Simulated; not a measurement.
# The cost of calculations on CH6ClNOSi

CH6ClNOSi (SMILES NCO[SiH2]Cl) has 11 atoms, and is taken here as neutral and with spin multiplicity 1. A run at the CCSD(T)/def2-TZVPP level (261 basis functions) took 3.6 min, on 4 threads of an Arm Neoverse V1.

Neighbour distances include: Si–Cl 2.06 Å, Si–O 1.63 Å, C–O 1.44 Å, C–N 1.41 Å. Single points, computed with an electronic-structure code. Each run used 4 threads of an Arm Neoverse V1.

| Method | Basis | Energy (hartree) | Correlation energy (hartree) | HOMO–LUMO gap (eV) | Dipole (D) | Wall time | Notes |
| --- | --- | --- | --- | --- | --- | --- | --- |
| PBE-D4 | def2-TZVPP (261 functions) | −921.03423 | – | 6.02 | 1.53 | 2.9 s | also forces |
| r²SCAN-D4 | def2-TZVPP (261 functions) | −921.42362 | – | 6.78 | 1.55 | 6.0 s | also forces |
| B3LYP-D4 | def2-TZVPP (261 functions) | −921.62430 | – | 7.89 | 1.49 | 6.0 s | also forces |
| PBE0-D4 | def2-TZVPP (261 functions) | −921.11017 | – | 8.38 | – | 3.8 s |  |
| ωB97X-V | def2-TZVPP (261 functions) | −921.40349 | – | 12.87 | – | 9.0 s |  |
| B2PLYP | def2-TZVPP (261 functions) | −921.19167 | – | – | – | 6.5 s | 13 frozen orbitals |
| MP2 | def2-QZVPP (491 functions) | −920.33633 | −1.00674 | – | – | 25 s | 13 frozen orbitals |
| CCSD(T) | def2-TZVPP (261 functions) | −920.31590 | −1.01679 | – | – | 3.6 min | 13 frozen orbitals |

At the same numerical settings on the same kind of machine, r²SCAN-D4/def2-TZVPP took about 2.1 times as long as PBE-D4/def2-TZVPP, and B3LYP-D4/def2-TZVPP about 2.1 times. No ratio to PBE-D4/def2-TZVPP is drawn for the other higher levels, since the runs differ in settings.

The CCSD(T)/def2-TZVPP run was launched with `dft run in.yaml --threads 4 --pin off --events-out ev --progress --plain --max-ram 10444MiB`.

Times are wall-clock times, each measured once on a host shared with other jobs, which makes it rough. The times of the program are those of a development build of December 2026. Unless noted, its times include a search for a lower state from other starts. Results belong to these settings; their convergence is not shown here.
